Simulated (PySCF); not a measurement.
# How long does LC-ωPBE take for KGaF3?

KGaF3 has 5 atoms, and is taken here with a charge of +1 and with spin multiplicity 1. A run at the LC-ωPBE/def2-TZVP level (174 basis functions) needed 12 s in PySCF, on 1 thread of an Arm Neoverse V1. Every run below took under a minute.

Neighbour distances: Ga–F 1.71 to 1.78 Å, K–F 2.50 Å. Single points, run with PySCF 2.14.0 (with in-house routines). Settings: def2-TZVP (174 functions); density fitting. Each one ran with 1 thread of an Arm Neoverse V1.
- LC-ωPBE: 12 s; energy −2823.85407 hartree, HOMO–LUMO gap 14.22 eV
- ωB97X-D3(BJ): 7.3 s; energy −2824.37914 hartree, HOMO–LUMO gap 13.80 eV

Times are wall-clock times, each measured once on a shared host, where other jobs can slow it. The results hold for the settings shown, and need not be converged.
